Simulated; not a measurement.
# The cost of calculations on CsZn17S18

The system is a supercell of composition CsZn17S18 with a charge of −1 per cell. A run at the r²SCAN level (36 atoms, 3×3×1 k mesh) finished in 60 s, on 1 thread of an AMD EPYC 9R45 (Zen 5). Every run below took under five minutes.

Starting cell: 36 atoms, edges of 6.603, 6.603 and 18.690 Å, angles of 90°, 90° and 120°, 19.60 Å³ per atom. Relaxation of the atoms, run with an electronic-structure code. Further output: populations, fields on a grid and field gradients. Settings: plane waves to 420 eV with PAW; a 3×3×1 k mesh; no spin polarisation. PBE took 3.2 min on 1 thread of an AMD EPYC 9R45 (Zen 5). Result: gap 0.62 eV.

Cell: 36 atoms, edges of 6.603, 6.603 and 18.690 Å, angles of 90°, 90° and 120°, 19.60 Å³ per atom. Its atoms' positions may differ from those above. Single point with forces, stress, populations, fields on a grid and field gradients, computed with an electronic-structure code. Settings: plane waves to 500 eV with PAW; a 3×3×1 k mesh; no spin polarisation. r²SCAN took 60 s on 1 thread of an AMD EPYC 9R45 (Zen 5). Result: gap 1.05 eV, largest force 0.154 eV/Å.

The r²SCAN run was launched with `dft run input.yaml --threads 1 --pin off --max-ram 3072MiB --backend cpu --events-out ev --progress --plain --runs-dir out`.

Times are wall-clock times, each measured once on a shared host, where other jobs can slow it. The times of the program are those of a development build of December 2026. Gaps lie between the cell's highest filled and lowest empty level on the k mesh. Results belong to these settings; their convergence is not shown here.
